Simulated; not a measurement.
SnF3 at 2 levels of theory: results, times and hardware

The system is a crystal of composition SnF3. A run at the r²SCAN level (8 atoms, 6×6×6 k mesh) needed 16 s, on 1 thread of an Intel Xeon at 2.7 GHz.

Cell: 8 atoms, space group R-3m, edges of 4.922 Å, angles of 97.2°, 14.52 Å³ per atom. Single points with forces and stress, computed with an electronic-structure code. Settings: no spin polarisation. Hardware for each run: 1 thread of an Intel Xeon at 2.7 GHz.

Method  Basis        k mesh  Gap (eV)  Pressure (GPa)  Largest force (eV/Å)  Wall time
PBE     PAW, 420 eV  3×3×3   4.38      0.0             0.002                 2.2 s
r²SCAN  PAW, 500 eV  6×6×6   4.56      −4.8            0.380                 16 s

No ratio is drawn from the two times, since the runs differ in settings.

The r²SCAN run was launched with:
    dft run input.yaml --threads 1 --pin off --max-ram 2560MiB --backend cpu --events-out ev --progress --plain --runs-dir out

Each time is the wall time of a single run on a host shared with other jobs, which makes it rough. The program was a development build of December 2026, and later builds may differ in speed. Gaps are read on the k mesh, which can miss the band edges. The results hold for the settings shown, and need not be converged.
